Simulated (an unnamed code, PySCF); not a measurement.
# Al2O: results and run times by method

Al2O has 3 atoms, and is taken here as neutral and with spin multiplicity 1. A run at the CCSD(T)/def2-QZVPP level (197 basis functions) took 17 s in the unnamed code, on 1 thread of an Arm Neoverse V1.

Neighbour distances: Al–O 1.70 Å. The geometry need not be a minimum. Single points, computed with the unnamed code.

| Method | Basis | Energy (hartree) | Correlation energy (hartree) | HOMO–LUMO gap (eV) | Wall time | Hardware | Notes |
| --- | --- | --- | --- | --- | --- | --- | --- |
| PBE | cc-pVDZ (50 functions) | −559.81266 | – | 3.34 | 0.64 s | 1 thread, AMD EPYC 7R13 (Zen 3) |  |
| revPBE | cc-pVDZ (50 functions) | −560.03154 | – | – | 0.61 s | 1 thread, AMD EPYC 7R13 (Zen 3) |  |
| r²SCAN | cc-pVDZ (50 functions) | −560.06656 | – | – | 1.6 s | 1 thread, AMD EPYC 7R13 (Zen 3) |  |
| HF | cc-pVDZ (50 functions) | −558.79878 | – | – | 0.82 s | 1 thread, AMD EPYC 7R13 (Zen 3) | unrestricted |
| B3LYP | cc-pVDZ (50 functions) | −560.20892 | – | – | 0.85 s | 1 thread, AMD EPYC 7R13 (Zen 3) |  |
| PBE0 | cc-pVDZ (50 functions) | −559.85428 | – | 4.98 | 0.88 s | 1 thread, AMD EPYC 7R13 (Zen 3) |  |
| ωB97M-V | cc-pVDZ (50 functions) | −560.13446 | – | 8.71 | 3.4 s | 1 thread, AMD EPYC 7R13 (Zen 3) |  |
| PBE-QIDH | cc-pVDZ (50 functions) | −559.64169 | – | – | 1.2 s | 1 thread, AMD EPYC 7R13 (Zen 3) | 11 frozen orbitals |
| RPA@PBE | cc-pVDZ (50 functions) | −559.22525 | −0.45068 | – | 1.5 s | 1 thread, AMD EPYC 7R13 (Zen 3) | 11 frozen orbitals |
| SC-NEVPT2(2,2) | cc-pVDZ (50 functions) | −559.07227 | – | – | 4.4 s | 1 thread, AMD EPYC 7R13 (Zen 3) | frozen core |
| CCSD(T) | cc-pVDZ (50 functions) | −559.10366 | −0.30488 | – | 0.61 s | 1 thread, AMD EPYC 7R13 (Zen 3) | 11 frozen orbitals |
| CCSD(T) | def2-QZVPP (197 functions) | −559.26274 | −0.39953 | – | 17 s | 1 thread, Arm Neoverse V1 | 11 frozen orbitals |
| BCCD(T) | cc-pVDZ (50 functions) | −559.10391 | −0.30513 | – | 0.67 s | 1 thread, AMD EPYC 7R13 (Zen 3) | 11 frozen orbitals |
| CCSDT(Q) | cc-pVDZ (50 functions) | −559.10530 | −0.30652 | – | 7.0 s | 1 thread, AMD EPYC 7R13 (Zen 3) | 11 frozen orbitals |
| CCSDTQ | cc-pVDZ (50 functions) | −559.10518 | −0.30639 | – | 19 s | 1 × NVIDIA H100 + 2 threads, AMD EPYC 7R13 (Zen 3) | 11 frozen orbitals |

At the same numerical settings on the same kind of machine, RPA@PBE/cc-pVDZ took about as long as r²SCAN/cc-pVDZ, SC-NEVPT2(2,2)/cc-pVDZ about 2.8 times as long and CCSDT(Q)/cc-pVDZ about 4.5 times as long. No ratio to r²SCAN/cc-pVDZ is drawn for some of the others, because of different hardware or settings, a very short run or possibly different loads on the hosts. CCSDTQ/cc-pVDZ lies 1.52 millihartree below CCSD(T)/cc-pVDZ.

Another geometry was used too. Neighbour distances: Al–O 1.71 Å. Single points, computed with PySCF 2.14.0. Settings: density fitting. Hardware for each run: 2 threads of an Arm Neoverse V2.

| Method | Basis | Energy (hartree) | Correlation energy (hartree) | HOMO–LUMO gap (eV) | Notes |
| --- | --- | --- | --- | --- | --- |
| PBE-D4 | def2-TZVPP (115 functions) | −559.87243 | – | 3.38 |  |
| r²SCAN-D4 | def2-TZVPP (115 functions) | −560.11876 | – | 3.67 |  |
| PBE0-D4 | def2-TZVPP (115 functions) | −559.90876 | – | 5.02 |  |
| B2PLYP | def2-TZVPP (115 functions) | −559.94736 | – | – | 11 frozen orbitals |
| CCSD(T) | cc-pVTZ (98 functions) | −559.22359 | −0.37692 | – | 11 frozen orbitals |

The CCSD(T)/def2-QZVPP run was launched with `dft run in.yaml --threads 1 --pin off --events-out ev --progress --plain --max-ram 2393MiB`.

Each time is the wall time of a single run on a host shared with other jobs, which makes it rough. Other jobs may have used the GPU too. The times of the unnamed code are those of a development build of December 2026. Unless noted, its times include a search for a lower state from other starts. Results belong to these settings; their convergence is not shown here.
